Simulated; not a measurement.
# C12H12Ge at 11 levels of theory: results, times and hardware

C12H12Ge (SMILES c1cc[c]([GeH2][c]2ccccc2)cc1) has 25 atoms, and is taken here as neutral and with spin multiplicity 1. A run at the CCSD(T)/def2-TZVPP level (588 basis functions) needed 77 s, on one NVIDIA H100 GPU and 11 threads of an AMD EPYC 7R13 (Zen 3). Every run below took under five minutes.

Neighbour distances: Ge–C 1.95 Å, C–C 1.39 Å, Ge–H 1.54 Å, C–H 1.08 to 1.09 Å. Single points, run with an electronic-structure code. Each one ran with one NVIDIA H100 GPU and 11 threads of an AMD EPYC 7R13 (Zen 3).

| Method | Basis | Energy (hartree) | Correlation energy (hartree) | HOMO–LUMO gap (eV) | Dipole (D) | Wall time | Notes |
| --- | --- | --- | --- | --- | --- | --- | --- |
| LDA | def2-TZVPP (588 functions) | −2534.21812 | – | 4.64 | – | 7.5 s |  |
| revPBE-D4 | def2-TZVPP (588 functions) | −2541.46333 | – | 4.69 | – | 4.3 s |  |
| B97M-V | def2-TZVPP (588 functions) | −2541.31649 | – | 5.02 | – | 7.0 s |  |
| r²SCAN-D4 | def2-TZVPP (588 functions) | −2541.39426 | – | 5.00 | 0.87 | 6.0 s | also forces |
| HSE06-D4 | def2-TZVPP (588 functions) | −2540.84044 | – | 5.74 | – | 4.0 s |  |
| LC-ωPBE | def2-TZVPP (588 functions) | −2541.03852 | – | 11.02 | – | 7.0 s |  |
| PBE0-D4 | def2-TZVPP (588 functions) | −2540.86829 | – | 6.50 | – | 3.6 s |  |
| PBE-QIDH | def2-TZVPP (588 functions) | −2540.44045 | – | – | – | 8.5 s | 21 frozen orbitals |
| MP2 | def2-QZVPP (1133 functions) | −2539.52390 | −2.52708 | – | – | 13 s | 21 frozen orbitals |
| RPA@PBE | def2-TZVPP (588 functions) | −2540.19687 | −3.38818 | – | – | 7.5 s | 21 frozen orbitals |
| CCSD(T) | def2-TZVPP (588 functions) | −2539.23890 | −2.30231 | – | – | 77 s | 21 frozen orbitals |

No ratio to LDA/def2-TZVPP is drawn for the higher levels, because of different settings or a GPU on a shared host.

The CCSD(T)/def2-TZVPP run was launched with `dft run in.yaml --threads 11 --pin off --events-out ev --progress --plain --max-ram 174080MiB --backend cuda --devices 0, --max-vram 75GiB`.

Each time is the wall time of a single run on a host shared with other jobs, which makes it rough. The program was a development build of December 2026, and later builds may differ in speed. Unless noted, its times include a search for a lower state from other starts. The results hold for the settings shown, and need not be converged.
